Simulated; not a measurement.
# C4H6F3NO: results and run times by method

C4H6F3NO (SMILES NC1(C(F)(F)F)COC1) has 15 atoms, and is taken here as neutral and with spin multiplicity 1. A run at the CCSD(T)/def2-SVP level (156 basis functions) took 3.7 min, on 2 threads of an Intel Xeon at 2.5 GHz (Skylake/Cascade Lake). Every run below took under five minutes.

Neighbour distances include: C–F 1.35 to 1.36 Å, C–O 1.44 Å, C–N 1.44 Å, C–C 1.53 to 1.56 Å. Single points, run with an electronic-structure code. Each one ran with 2 threads of an Intel Xeon at 2.5 GHz (Skylake/Cascade Lake).

| Method | Basis | Energy (hartree) | Correlation energy (hartree) | Wall time | Notes |
| --- | --- | --- | --- | --- | --- |
| MP2 | def2-TZVPP (363 functions) | −584.64443 | −1.84412 | 52 s | 9 frozen orbitals |
| CCSD(T) | def2-SVP (156 functions) | −583.62945 | −1.53096 | 3.7 min | 9 frozen orbitals |

No cost ratio is given, since the runs differ in settings.

Another geometry was used too. Neighbour distances include: C–F 1.34 to 1.35 Å, C–O 1.43 Å, C–N 1.43 Å, C–C 1.53 to 1.55 Å. Single point, computed with an electronic-structure code. Settings: def2-SVP (156 functions); no search from other starts. r²SCAN-D4 took 8.1 s on 2 threads of an Intel Xeon at 2.5 GHz (Skylake/Cascade Lake). Result: energy −584.78533 hartree, HOMO–LUMO gap 7.20 eV.

The CCSD(T)/def2-SVP run was launched with `dft run input.yaml --threads 2 --pin off --max-ram 5220MiB --events-out events.jsonl --progress --plain --runs-dir runs`.

Times are wall-clock times, each measured once on a shared host, where other jobs can slow it. The program was a development build of December 2026, and later builds may differ in speed. Unless noted, its times include a search for a lower state from other starts. The results hold for the settings shown, and need not be converged.
